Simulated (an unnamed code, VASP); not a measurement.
# The cost of calculations on HfPd

The system is a crystal of composition HfPd. A run at the r²SCAN level (2 atoms, 6×6×4 k mesh) needed 50 s in VASP, with 1 MPI rank on an AMD EPYC 7R13 (Zen 3).

Starting cell: 2 atoms, space group P4/mmm, edges of 3.062, 3.062 and 4.013 Å, angles of 90°, 18.81 Å³ per atom. Relaxation of cell and atoms, computed with the unnamed code. Settings: plane waves to 420 eV with PAW; a 6×6×4 k mesh; no spin polarisation; PBE. Result: relaxed volume 18.44 Å³/atom, no gap.

Another cell: 2 atoms, space group P4/mmm, edges of 2.920, 2.920 and 3.969 Å, angles of 90°, 16.93 Å³ per atom. Single point with forces and stress, computed with VASP 6.6.1. Settings: plane waves to 550 eV with PAW (Hf_pv, Pd); a 6×6×4 k mesh; no spin polarisation. r²SCAN took 50 s with 1 MPI rank on an AMD EPYC 7R13 (Zen 3). Result: no gap, pressure 6.3 GPa.

The time of r²SCAN includes a first step with PBE, which took 10 s.

Each step of the r²SCAN run was launched with `mpirun -np 1 vasp_std > vasp.out`.

Times are wall-clock times, each measured once on a shared host, where other jobs can slow it. The unnamed code was a development build of December 2026. Results belong to these settings; their convergence is not shown here.
